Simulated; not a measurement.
CH2AlFOS: results and run times by method

CH2AlFOS (SMILES F[C]1(S)[O][AlH]1) has 7 atoms, and is taken here as neutral and with spin multiplicity 1. A run at the CCSD(T)/def2-TZVPP level (205 basis functions) finished in 1.8 min, on 2 threads of an Arm Neoverse V1. Every run below took under five minutes.

Neighbour distances include: C–S 1.80 Å, Al–O 1.73 Å, Al–C 1.90 Å, C–F 1.37 Å. Single points, computed with an electronic-structure code. Each one ran with 2 threads of an Arm Neoverse V1.

Method     Basis                       Energy (hartree)  Correlation energy (hartree)  HOMO–LUMO gap (eV)  Dipole (D)  Wall time  Notes
BLYP-D4    def2-TZVPP (205 functions)  −855.06935        –                             2.92                –           2.8 s
revPBE-D4  def2-TZVPP (205 functions)  −854.90660        –                             2.98                –           2.8 s
B97M-V     def2-TZVPP (205 functions)  −854.86342        –                             3.31                –           12 s
r²SCAN-D4  def2-TZVPP (205 functions)  −854.93017        –                             3.40                3.81        6.5 s      also forces
BHLYP-D4   def2-TZVPP (205 functions)  −854.98198        –                             6.60                –           4.0 s
HSE06-D4   def2-TZVPP (205 functions)  −854.58754        –                             4.05                –           4.4 s
PBE0-D4    def2-TZVPP (205 functions)  −854.61013        –                             4.81                –           4.2 s
PBE-QIDH   def2-TZVPP (205 functions)  −854.39787        –                             –                   –           7.5 s      13 frozen orbitals
MP2        def2-QZVPP (371 functions)  −853.84732        −0.96934                      –                   –           23 s       13 frozen orbitals
RPA@PBE    def2-TZVPP (205 functions)  −854.19000        −1.41294                      –                   –           8.0 s      13 frozen orbitals
CCSD(T)    def2-TZVPP (205 functions)  −853.80636        −0.95682                      –                   –           1.8 min    13 frozen orbitals

At the same numerical settings on the same kind of machine, PBE-QIDH/def2-TZVPP took about 2.7 times as long as BLYP-D4/def2-TZVPP, RPA@PBE/def2-TZVPP about 2.9 times and CCSD(T)/def2-TZVPP about 38 times. No ratio to BLYP-D4/def2-TZVPP is drawn for r²SCAN-D4/def2-TZVPP or MP2/def2-QZVPP, since the runs differ in settings.

The CCSD(T)/def2-TZVPP run was launched with:
    dft run in.yaml --threads 2 --pin off --events-out ev --progress --plain --max-ram 4352MiB

Each time is the wall time of a single run on a host shared with other jobs, which makes it rough. The times of the program are those of a development build of December 2026. Unless noted, its times include a search for a lower state from other starts. Results belong to these settings; their convergence is not shown here.
